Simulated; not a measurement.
# Timings for LaNbF3: PBE and r²SCAN

The system is a crystal of composition LaNbF3. A run at the r²SCAN level (10 atoms, 8×8×6 k mesh) finished in 57 s, on 1 thread of an Intel Xeon Gold 6455B (Sapphire Rapids). Every run below took under five minutes.

Starting cell: 10 atoms, space group Cmcm, edges of 5.894, 5.894 and 6.791 Å, angles of 90°, 90° and 140.4°, 15.03 Å³ per atom. Relaxation of cell and atoms, run with an electronic-structure code. Further output: fields on a grid. Settings: plane waves to 420 eV with PAW; an 8×8×6 k mesh; no spin polarisation. PBE took 4.2 min on 1 thread of an Intel Xeon Gold 6455B (Sapphire Rapids). Result: relaxed volume 15.12 Å³/atom, no gap.

Another cell: 10 atoms, space group Cmcm, edges of 5.874, 5.874 and 6.827 Å, angles of 90°, 90° and 140.1°, 15.12 Å³ per atom. Single point with forces and stress, computed with an electronic-structure code. Settings: plane waves to 500 eV with PAW; an 8×8×6 k mesh; no spin polarisation. r²SCAN took 57 s on 1 thread of an Intel Xeon Gold 6455B (Sapphire Rapids). Result: no gap, pressure −2.9 GPa, largest force 0.133 eV/Å.

The r²SCAN run was launched with `dft run input.yaml --threads 1 --pin off --max-ram 2560MiB --backend cpu --events-out ev --progress --plain --runs-dir out`.

Times are wall-clock times, each measured once on a host shared with other jobs, which makes it rough. The program was a development build of December 2026, and later builds may differ in speed. Results belong to these settings; their convergence is not shown here.
